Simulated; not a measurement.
# BSiH4O2Br: results and run times by method

BSiH4O2Br (SMILES BO[SiH](O)Br) has 9 atoms, and is taken here as neutral and with spin multiplicity 1. A run at the CCSD(T)/def2-TZVPP level (239 basis functions) took 1.7 min, on 4 threads of an Intel Xeon Platinum 8488C (Sapphire Rapids).

Neighbour distances include: Si–Br 2.22 Å, Si–O 1.62 to 1.64 Å, B–O 1.35 Å, Si–H 1.47 Å. Single points, run with an electronic-structure code. Hardware for each run: 4 threads of an Intel Xeon Platinum 8488C (Sapphire Rapids).

| Method | Basis | Energy (hartree) | Correlation energy (hartree) | HOMO–LUMO gap (eV) | Dipole (D) | Wall time | Notes |
| --- | --- | --- | --- | --- | --- | --- | --- |
| BLYP-D4 | def2-TZVPP (239 functions) | −3041.61666 | – | 5.37 | – | 1.5 s |  |
| revPBE-D4 | def2-TZVPP (239 functions) | −3041.28885 | – | 5.38 | – | 1.4 s |  |
| B97M-V | def2-TZVPP (239 functions) | −3041.04741 | – | 6.01 | – | 5.5 s |  |
| r²SCAN-D4 | def2-TZVPP (239 functions) | −3041.49024 | – | 6.05 | 0.94 | 2.9 s | also forces |
| HSE06-D4 | def2-TZVPP (239 functions) | −3040.99456 | – | 7.01 | – | 2.5 s |  |
| PBE0-D4 | def2-TZVPP (239 functions) | −3041.00562 | – | 7.79 | – | 2.2 s |  |
| ωB97X-V | def2-TZVPP (239 functions) | −3041.28232 | – | 12.43 | – | 5.5 s |  |
| B2PLYP | def2-TZVPP (239 functions) | −3040.99836 | – | – | – | 3.9 s | 17 frozen orbitals |
| MP2 | def2-QZVPP (450 functions) | −3039.78082 | −1.33671 | – | – | 16 s | 17 frozen orbitals |
| RPA@PBE | def2-TZVPP (239 functions) | −3039.82618 | −1.51583 | – | – | 3.8 s | 17 frozen orbitals |
| CCSD(T) | def2-TZVPP (239 functions) | −3039.40194 | −1.02569 | – | – | 1.7 min | 17 frozen orbitals |

With matching settings and hardware, B2PLYP/def2-TZVPP took about 2.6 times as long as BLYP-D4/def2-TZVPP, RPA@PBE/def2-TZVPP about 2.5 times and CCSD(T)/def2-TZVPP about 70 times. No ratio to BLYP-D4/def2-TZVPP is drawn for r²SCAN-D4/def2-TZVPP or MP2/def2-QZVPP, since the runs differ in settings.

The CCSD(T)/def2-TZVPP run was launched with `dft run in.yaml --threads 4 --pin off --events-out ev --progress --plain --max-ram 10444MiB`.

Times are wall-clock times, each measured once on a host shared with other jobs, which makes it rough. The program was a development build of December 2026, and later builds may differ in speed. Unless noted, its times include a search for a lower state from other starts. Results belong to these settings; their convergence is not shown here.
